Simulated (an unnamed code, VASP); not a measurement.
# PtAu2Se4: results and run times by method

The system is a crystal of composition PtAu2Se4. A run at the r²SCAN level (7 atoms, 4×4×12 k mesh) took 14 min in VASP, with 1 MPI rank on an AMD EPYC (Zen 5).

Starting cell: 7 atoms, space group P4/mmm, edges of 5.019, 5.019 and 7.898 Å, angles of 90°, 28.43 Å³ per atom. Relaxation of cell and atoms, computed with the unnamed code. Settings: plane waves to 420 eV with PAW; a 3×3×2 k mesh; no spin polarisation; PBE. Result: relaxed volume 28.48 Å³/atom, no gap.

Another cell: 7 atoms, space group P4/mmm, edges of 7.528, 7.528 and 2.834 Å, angles of 90°, 22.94 Å³ per atom. Single point with forces and stress, computed with VASP 6.6.1. Settings: plane waves to 550 eV with PAW (Au, Pt, Se); a 4×4×12 k mesh; no spin polarisation. r²SCAN took 14 min with 1 MPI rank on an AMD EPYC (Zen 5). Result: no gap, pressure −1.6 GPa, largest force 0.101 eV/Å.

The time of r²SCAN includes a first step with PBE, which took 3.4 min.

Each step of the r²SCAN run was launched with `mpirun -np 1 vasp_std > vasp.out`.

Times are wall-clock times, each measured once on a host shared with other jobs, which makes it rough. The unnamed code was a development build of December 2026. Results belong to these settings; their convergence is not shown here.
